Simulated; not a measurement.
# The cost of calculations on C2HGaSi

C2HGaSi (SMILES [Ga][C]1=[Si]=C1) has 5 atoms, and is taken here as neutral and with spin multiplicity 1. A run at the CCSD(T)/def2-TZVP level (153 basis functions) needed 51 s, on 1 thread of an Arm Neoverse V1. Every run below took under a minute.

Neighbour distances: Ga–C 2.02 Å, Si–C 1.83 to 1.95 Å, C–C 1.34 Å, C–H 1.10 Å. Single points, run with an electronic-structure code. Each one ran with 1 thread of an Arm Neoverse V1.

| Method | Basis | Energy (hartree) | Correlation energy (hartree) | HOMO–LUMO gap (eV) | Dipole (D) | Wall time | Notes |
| --- | --- | --- | --- | --- | --- | --- | --- |
| PBE0 | def2-TZVPD (180 functions) | −2290.63098 | – | 3.97 | 0.83 | 9.9 s | also forces |
| CCSD(T) | def2-TZVP (153 functions) | −2289.08748 | −0.64617 | – | – | 51 s | 16 frozen orbitals |

No ratio is drawn from the two times, since the runs differ in settings.

Another geometry was used too. Neighbour distances: Ga–C 2.07 Å, Si–C 1.85 to 1.92 Å, C–C 1.37 Å, C–H 1.09 Å. Single point, run with an electronic-structure code. Settings: def2-SVP (83 functions); no search from other starts. r²SCAN-D4 took 2.9 s on 1 thread of an Arm Neoverse V1. Result: energy −2290.57748 hartree.

The CCSD(T)/def2-TZVP run was launched with `dft run input.yaml --threads 1 --pin off --max-ram 2610MiB --events-out events.jsonl --progress --plain --runs-dir runs`.

Times are wall-clock times, each measured once on a host shared with other jobs, which makes it rough. The program was a development build of December 2026, and later builds may differ in speed. Unless noted, its times include a search for a lower state from other starts. The results hold for the settings shown, and need not be converged.
